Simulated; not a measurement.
# How long does HSE06 take for Cd36S36O?

The system is a supercell of composition Cd36S36O with a charge of −1 per cell. A run at the HSE06 level (73 atoms, 1×1×1 shifted k mesh) needed 2.2 min, on one NVIDIA H100 GPU and 4 threads of an AMD EPYC 7R13 (Zen 3), building on an earlier run. Every run below took under five minutes.

Cell: 73 atoms, edges of 12.492, 12.492 and 13.535 Å, angles of 90°, 90° and 120°, 25.06 Å³ per atom. Single points with forces, run with an electronic-structure code. Settings: a 1×1×1 shifted k mesh; spin-polarised; total moment held. Hardware for each run: one NVIDIA H100 GPU and 4 threads of an AMD EPYC 7R13 (Zen 3).
- PBE (plane waves to 420 eV with PAW (an earlier set); started from an earlier run): 5.4 s; gap 0.45 eV, largest force 0.024 eV/Å, net moment 1.00 μB
- r²SCAN (plane waves to 500 eV with PAW (an earlier set)): 16 s; gap 1.17 eV, largest force 0.057 eV/Å, net moment 1.00 μB
- HSE06 (plane waves to 420 eV with PAW (an earlier set); started from an earlier run; also populations, field gradients and analysis of states): 2.2 min; gap 2.27 eV, largest force 0.138 eV/Å, net moment 1.00 μB

No ratio to PBE is drawn for r²SCAN or HSE06, since the runs differ in settings. The gap is 1.82 eV wider with HSE06 than with PBE.

Each time is the wall time of a single run on a host shared with other jobs, which makes it rough. Other jobs may have used the GPU too. The times of the program are those of a development build of December 2026. With spin, its times can include a search for a lower state. Gaps lie between the cell's highest filled and lowest empty level on the k mesh. The results hold for the settings shown, and need not be converged.
